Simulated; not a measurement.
How long does PBE0 take for NaSb2?

NaSb2 has 3 atoms, and is taken here with a charge of −1 and with spin multiplicity 1. A run at the PBE0-D4/def2-TZVPD level (147 basis functions) finished in 4.7 s, on 4 threads of an Arm Neoverse V1, building on an earlier run. Every run below took under ten seconds.

Neighbour distances: Sb–Sb 2.59 Å, Na–Sb 3.02 Å. Single points, run with an electronic-structure code. Settings: def2-TZVPD (147 functions); no search from other starts; core potential; started from an earlier run. Hardware for each run: 4 threads of an Arm Neoverse V1.

Method     Energy (hartree)  HOMO–LUMO gap (eV)  Wall time
PBE-D4     −642.76499        –                   2.0 s
r²SCAN-D4  −643.03839        0.20                9.5 s
PBE0-D4    −642.79510        0.91                4.7 s

No ratio to PBE-D4 is drawn for r²SCAN-D4 or PBE0-D4, because of a start from an earlier run. The highest filled level lies above zero in at least one run, where the extra charge is then held only by the finite basis.

The PBE0-D4 run was launched with:
    dft run in.yaml --threads 4 --pin off --events-out ev --progress --plain --max-ram 3916MiB

Each time is the wall time of a single run on a shared host, where other jobs can slow it. The times of the program are those of a development build of December 2026. The results hold for the settings shown, and need not be converged.
